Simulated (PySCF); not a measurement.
# What revPBE and ωB97X cost for C15H15Ce

C15H15Ce has 31 atoms, and is taken here with a charge of +1 and with spin multiplicity 1. A run at the ωB97X level (315 basis functions) took 96 s in PySCF, on 8 threads of an Arm Neoverse V1, building on an earlier run. Every run below took under five minutes.

Neighbour distances: Ce–C 2.69 to 2.74 Å, C–C 1.41 to 1.43 Å, C–H 1.09 Å. Single points with forces, computed with PySCF 2.14.0. Settings: Ce lcecp-2-SVP with ECP46, C def2-SVP, H def2-SVP (315 functions); density fitting; started from an earlier run. Each run used 8 threads of an Arm Neoverse V1.

| Method | Energy (hartree) | HOMO–LUMO gap (eV) | Wall time |
| --- | --- | --- | --- |
| revPBE | −618.51330 | 1.61 | 55 s |
| TPSS | −618.77364 | 1.70 | 84 s |
| HF | −614.23049 | 8.12 | 32 s |
| ωB97X | −618.45779 | 7.10 | 96 s |

No ratio to revPBE is drawn for TPSS or ωB97X, because of a start from an earlier run.

The ωB97X run was launched with `OMP_NUM_THREADS=8 python run.py`.

Each time is the wall time of a single run on a shared host, where other jobs can slow it. The results hold for the settings shown, and need not be converged.
